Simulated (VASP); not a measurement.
# Sr2CuSeO2 at 3 levels of theory: results, times and hardware

The system is a crystal of composition Sr2CuSeO2. A run at the r²SCAN level (6 atoms, 7×7×4 k mesh) finished in 7.7 min in VASP, with 1 MPI rank on an Intel Xeon. Every run below took under ten minutes.

Cell: 6 atoms, space group P4/mmm, edges of 3.951, 3.951 and 6.987 Å, angles of 90°, 18.18 Å³ per atom. Single points with forces and stress, run with VASP 6.6.1.

| Method | Basis | k mesh | Gap (eV) | Pressure (GPa) | Largest force (eV/Å) | Net moment (μB) | Wall time | Hardware | Notes |
| --- | --- | --- | --- | --- | --- | --- | --- | --- | --- |
| LDA | PAW (Cu, O, Se, Sr_sv), 600 eV | 7×7×4 | none | −6.7 | 0.513 | – | 2.2 min | 1 MPI rank, Intel Xeon Platinum 8481C (Sapphire Rapids) | no spin polarisation |
| PBE+U | PAW (Cu, O, Se, Sr_sv), 600 eV | 4×4×4 | none | 0.0 | 0.053 | 0.14 | 2.9 min | 1 MPI rank, Intel Xeon Platinum 8488C (Sapphire Rapids) | U = 4 eV on Cu; spin-polarised; also populations |
| r²SCAN | PAW (Cu, O, Se, Sr_sv), 660 eV | 7×7×4 | none | −1.9 | 0.140 | – | 7.7 min | 1 MPI rank, Intel Xeon | no spin polarisation |

No ratio to PBE+U is drawn for r²SCAN, since the runs differ in hardware and settings. The time of r²SCAN includes a first step with PBE, which took 2.6 min.

Each step of the r²SCAN run was launched with `mpirun -np 1 vasp_std > vasp.out`.

Times are wall-clock times, each measured once on a host shared with other jobs, which makes it rough. Results belong to these settings; their convergence is not shown here.
